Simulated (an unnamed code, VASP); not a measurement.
# CaCu2P2 at 3 levels of theory: results, times and hardware

The system is a crystal of composition CaCu2P2. A run at the HSE06 level (5 atoms, 3×3×3 k mesh) finished in VASP, with 1 MPI rank on an Intel Xeon.

Starting cell: 5 atoms, space group I4/mmm, edges of 5.605 Å, angles of 138.1°, 138.1° and 60.7°, 15.53 Å³ per atom. Relaxations of cell and atoms, run with the unnamed code. Settings: no spin polarisation.

| Method | Basis | k mesh | Relaxed volume (Å³/atom) | Gap (eV) | Wall time | Hardware | Notes |
| --- | --- | --- | --- | --- | --- | --- | --- |
| PBE | PAW, 420 eV | 14×14×14 | 15.89 | none | 4.5 min | 1 thread, Arm Neoverse V1 |  |
| r²SCAN | PAW, 500 eV | 9×9×9 | 15.54 | none | 49 s | 2 threads, Intel Xeon 6975P-C (Granite Rapids) | also fields on a grid |

No ratio is drawn from the two times, since the runs differ in hardware and settings.

Another cell: 5 atoms, space group I4/mmm, edges of 3.904, 3.904 and 5.761 Å, angles of 70.2°, 70.2° and 90°, 15.41 Å³ per atom. Single point with forces, stress and populations, computed with VASP 6.6.1. Settings: plane waves to 520 eV with PAW (Ca_sv, Cu, P); a 3×3×3 k mesh; spin-polarised; HSE06 with 1 MPI rank on an Intel Xeon. Result: no gap, pressure 7.5 GPa, largest force 2.148 eV/Å.

The forces show that the atoms are well away from equilibrium.

Each step of the HSE06 run was launched with `mpirun -np 1 vasp_std > vasp.out`.

Times are wall-clock times, each measured once on a shared host, where other jobs can slow it. The times of the unnamed code are those of a development build of December 2026. The 3×3×3 mesh is coarse, and a denser one would cost more. The results hold for the settings shown, and need not be converged.
